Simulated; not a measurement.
What HF and r²SCAN cost for C4H5NO2S2

C4H5NO2S2 (SMILES COS(=O)c1ccsn1) has 14 atoms, and is taken here as neutral and with spin multiplicity 1. A run at the r²SCAN-D4/def2-SVP level (159 basis functions) finished in 3.0 s, on 4 threads of an Arm Neoverse V1.

Neighbour distances include: S–O 1.44 to 1.67 Å, N–S 1.64 Å, C–S 1.72 to 1.84 Å, C–O 1.40 Å. Single points, computed with an electronic-structure code. Each one ran with 4 threads of an Arm Neoverse V1.

Method     Basis                     Energy (hartree)  Wall time  Notes
r²SCAN-D4  def2-SVP (159 functions)  −1156.16295       3.0 s      no search from other starts
HF         STO-3G (58 functions)     −1140.07417       0.32 s

No cost ratio is given, since the runs differ in settings.

The r²SCAN-D4/def2-SVP run was launched with:
    dft run input.yaml --threads 4 --pin off --max-ram 7830MiB --events-out events.jsonl --progress --plain --runs-dir runs

Each time is the wall time of a single run on a shared host, where other jobs can slow it. The program was a development build of December 2026, and later builds may differ in speed. Unless noted, its times include a search for a lower state from other starts. Results belong to these settings; their convergence is not shown here.
